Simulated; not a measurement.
# How long does CCSD(T) take for C2H10AlNSi?

C2H10AlNSi (SMILES C[SiH](N)[CH2][AlH2]) has 15 atoms, and is taken here as neutral and with spin multiplicity 1. A run at the CCSD(T)/def2-TZVPP level (317 basis functions) took 19 min, on 4 threads of an Arm Neoverse V2.

Neighbour distances include: Si–N 1.72 Å, Si–C 1.87 Å, Al–C 1.94 Å, Si–H 1.49 Å. Single points, computed with an electronic-structure code. Each one ran with 4 threads of an Arm Neoverse V2.

| Method | Basis | Energy (hartree) | Correlation energy (hartree) | HOMO–LUMO gap (eV) | Dipole (D) | Wall time | Notes |
| --- | --- | --- | --- | --- | --- | --- | --- |
| LDA | def2-TZVPP (317 functions) | −665.54843 | – | 3.55 | – | 1.8 s |  |
| revPBE-D4 | def2-TZVPP (317 functions) | −668.88604 | – | 3.75 | – | 2.9 s |  |
| B97M-V | def2-TZVPP (317 functions) | −668.88492 | – | 4.15 | – | 13 s |  |
| r²SCAN-D4 | def2-TZVPP (317 functions) | −668.88094 | – | 4.27 | 0.93 | 7.5 s | also forces |
| BHLYP-D4 | def2-TZVPP (317 functions) | −668.94813 | – | 7.84 | – | 4.8 s |  |
| HSE06-D4 | def2-TZVPP (317 functions) | −668.59746 | – | 5.03 | – | 5.5 s |  |
| PBE0-D4 | def2-TZVPP (317 functions) | −668.61943 | – | 5.80 | – | 4.5 s |  |
| B2PLYP | def2-TZVPP (317 functions) | −668.65103 | – | – | – | 8.5 s | 13 frozen orbitals |
| MP2 | def2-QZVPP (611 functions) | −667.82983 | −0.83358 | – | – | 49 s | 13 frozen orbitals |
| RPA@PBE | def2-TZVPP (317 functions) | −668.27827 | −1.36331 | – | – | 11 s | 13 frozen orbitals |
| CCSD(T) | def2-TZVPP (317 functions) | −667.84569 | −0.87260 | – | – | 19 min | 13 frozen orbitals |

With matching settings and hardware, B2PLYP/def2-TZVPP took about 4.9 times as long as LDA/def2-TZVPP, RPA@PBE/def2-TZVPP about 6.0 times and CCSD(T)/def2-TZVPP about 640 times. No ratio to LDA/def2-TZVPP is drawn for r²SCAN-D4/def2-TZVPP or MP2/def2-QZVPP, since the runs differ in settings.

The CCSD(T)/def2-TZVPP run was launched with `dft run in.yaml --threads 4 --pin off --events-out ev --progress --plain --max-ram 10444MiB`.

Times are wall-clock times, each measured once on a shared host, where other jobs can slow it. The program was a development build of December 2026, and later builds may differ in speed. Unless noted, its times include a search for a lower state from other starts. The results hold for the settings shown, and need not be converged.
